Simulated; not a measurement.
# What PBE and r²SCAN cost for Rb2SnN6H12

The system is a periodic cell of composition Rb2SnN6H12. A run at the r²SCAN level (21 atoms, 5×5×5 k mesh) finished in 53 s, on 1 thread of an Intel Xeon Platinum 8259CL (Cascade Lake). Every run below took under a minute.

Cell: 21 atoms, space group P-3, edges of 6.793, 6.793 and 5.717 Å, angles of 90°, 90° and 120°, 10.88 Å³ per atom. Single points with forces, stress, populations and field gradients, run with an electronic-structure code. Settings: a 5×5×5 k mesh; no spin polarisation. Hardware for each run: 1 thread of an Intel Xeon Platinum 8259CL (Cascade Lake).
- PBE (plane waves to 420 eV with PAW): 26 s; gap 2.53 eV, pressure 0.2 GPa, largest force 0.128 eV/Å
- r²SCAN (plane waves to 500 eV with PAW; also fields on a grid): 53 s; gap 2.99 eV, pressure −2.5 GPa, largest force 0.394 eV/Å

No cost ratio is given, since the runs differ in settings.

The r²SCAN run was launched with `dft run input.yaml --threads 1 --pin off --max-ram 2560MiB --backend cpu --events-out ev --progress --plain --runs-dir out`.

Each time is the wall time of a single run on a shared host, where other jobs can slow it. The times of the program are those of a development build of December 2026. Gaps are read on the k mesh, which can miss the band edges. Results belong to these settings; their convergence is not shown here.
